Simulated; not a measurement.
# What ωB97X-V and ωB97 cost for C2H5ClSn

C2H5ClSn (SMILES C=[CH][SnH2][Cl]) has 9 atoms, and is taken here as neutral and with spin multiplicity 3, which need not be its ground state. A run at the ωB97/def2-mTZVP level (111 basis functions) needed 1.8 s, on 4 threads of an Intel Xeon Platinum 8488C (Sapphire Rapids). Every run below took under ten seconds.

Neighbour distances include: Sn–Cl 2.34 Å, Sn–C 2.11 Å, C–C 1.33 Å, Sn–H 1.70 Å. Single points, run with an electronic-structure code. Settings: unrestricted. Each one ran with 4 threads of an Intel Xeon Platinum 8488C (Sapphire Rapids).
- ωB97 (def2-mTZVP, 111 functions; core potential): 1.8 s; energy −753.59963 hartree
- ωB97X-V (STO-3G, 51 functions; also forces): 3.1 s; energy −6498.30024 hartree, dipole 3.54 D

No cost ratio is given, since the runs differ in settings.

The ωB97/def2-mTZVP run was launched with `dft run in.yaml --threads 4 --pin off --events-out ev --progress --plain --max-ram 10444MiB`.

Times are wall-clock times, each measured once on a shared host, where other jobs can slow it. The times of the program are those of a development build of December 2026. Unless noted, its times include a search for a lower state from other starts. The results hold for the settings shown, and need not be converged.
